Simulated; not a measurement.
# How long does r²SCAN take for B2H2F2?

B2H2F2 (SMILES F.[H]B=BF) has 6 atoms, and is taken here as neutral and with spin multiplicity 1. A run at the r²SCAN-D4/def2-SVP level (66 basis functions) finished in 1.3 s, on 1 thread of an Intel Xeon Platinum 8259CL (Cascade Lake). Every run below took under ten seconds.

Neighbour distances: B–F 1.29 Å, B–B 1.48 Å, F–H 0.97 Å, B–H 1.15 Å. No bond of normal length joins B2HF and HF, which come within 1.91 Å. Single points, run with an electronic-structure code. Each run used 1 thread of an Intel Xeon Platinum 8259CL (Cascade Lake).
- r²SCAN-D4 (def2-SVP, 66 functions; no search from other starts): 1.3 s; energy −250.15162 hartree, HOMO–LUMO gap 0.28 eV
- HF (STO-3G, 22 functions): 0.20 s; energy −245.79083 hartree

No cost ratio is given, since the runs differ in settings.

The r²SCAN-D4/def2-SVP run was launched with `dft run input.yaml --threads 1 --pin off --max-ram 2610MiB --events-out events.jsonl --progress --plain --runs-dir runs`.

Times are wall-clock times, each measured once on a shared host, where other jobs can slow it. The times of the program are those of a development build of December 2026. Unless noted, its times include a search for a lower state from other starts. The results hold for the settings shown, and need not be converged.
